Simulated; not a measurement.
# HfGe2Br3: results and run times by method

The system is a crystal of composition HfGe2Br3. A run at the r²SCAN level (6 atoms, 12×12×2 k mesh) needed 30 s, on 1 thread of an Arm Neoverse V2.

Cell: 6 atoms, space group P-3m1, edges of 3.367, 3.367 and 15.044 Å, angles of 90°, 90° and 120°, 24.62 Å³ per atom. Single points with forces and stress, computed with an electronic-structure code. Settings: a 12×12×2 k mesh; no spin polarisation. Hardware for each run: 1 thread of an Arm Neoverse V2.
- PBE (plane waves to 420 eV with PAW; also bands on a path, DOS, Bader charges, populations and fields on a grid): 80 s; no gap, pressure 0.0 GPa, largest force 0.002 eV/Å
- r²SCAN (plane waves to 500 eV with PAW): 30 s; no gap, pressure −0.8 GPa, largest force 0.090 eV/Å

No ratio is drawn from the two times, since the runs differ in settings.

The r²SCAN run was launched with `dft run input.yaml --threads 1 --pin off --max-ram 2560MiB --backend cpu --events-out ev --progress --plain --runs-dir out`.

Each time is the wall time of a single run on a host shared with other jobs, which makes it rough. The program was a development build of December 2026, and later builds may differ in speed. The results hold for the settings shown, and need not be converged.
